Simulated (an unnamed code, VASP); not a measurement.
# CePt3 at 2 levels of theory: results, times and hardware

The system is a crystal of composition CePt3. A run at the r²SCAN level (4 atoms, 6×6×6 k mesh) needed 5.7 min in VASP, with 1 MPI rank on an Intel Xeon.

Starting cell: 4 atoms, space group Pm-3m, edges of 4.280 Å, angles of 90°, 19.59 Å³ per atom. Relaxation of cell and atoms, run with the unnamed code. Further output: fields on a grid. Settings: plane waves to 420 eV with PAW; a 4×4×4 k mesh; no spin polarisation; PBEsol. Result: relaxed volume 17.38 Å³/atom, no gap.

Another cell: 4 atoms, space group Pm-3m, edges of 4.172 Å, angles of 90°, 18.16 Å³ per atom. Single point, computed with VASP 6.6.1. Settings: plane waves to 800 eV with PAW (Ce, Pt); a 6×6×6 k mesh; no spin polarisation. r²SCAN took 5.7 min with 1 MPI rank on an Intel Xeon. Result: no gap, pressure −2.6 GPa.

The time of r²SCAN includes a first step with PBE, which took 1.7 min.

Each step of the r²SCAN run was launched with `mpirun -np 1 vasp_std > vasp.out`.

Times are wall-clock times, each measured once on a host shared with other jobs, which makes it rough. The unnamed code was a development build of December 2026. The results hold for the settings shown, and need not be converged.
